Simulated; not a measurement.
CH3InSi at 2 levels of theory: results, times and hardware

CH3InSi has 6 atoms, and is taken here as neutral and with spin multiplicity 1. A run at the r²SCAN-D4/def2-SVP level (73 basis functions) took 1.1 s, on 2 threads of an Arm Neoverse V2.

Neighbour distances: In–Si 3.10 Å, In–C 2.30 Å, Si–C 1.74 Å, C–H 1.08 Å. No bond of normal length joins CHInSi, H and H, which come within 0.87 Å. Single points, computed with an electronic-structure code. Each run used 2 threads of an Arm Neoverse V2.

Method     Basis                    Energy (hartree)  Wall time  Notes
r²SCAN-D4  def2-SVP (73 functions)  −519.31928        1.1 s      no search from other starts; core potential
HF         STO-3G (44 functions)    −6007.38139       0.32 s

No cost ratio is given, since the runs differ in settings.

The r²SCAN-D4/def2-SVP run was launched with:
    dft run input.yaml --threads 2 --pin off --max-ram 4350MiB --events-out events.jsonl --progress --plain --runs-dir runs

Each time is the wall time of a single run on a shared host, where other jobs can slow it. The times of the program are those of a development build of December 2026. Unless noted, its times include a search for a lower state from other starts. Results belong to these settings; their convergence is not shown here.
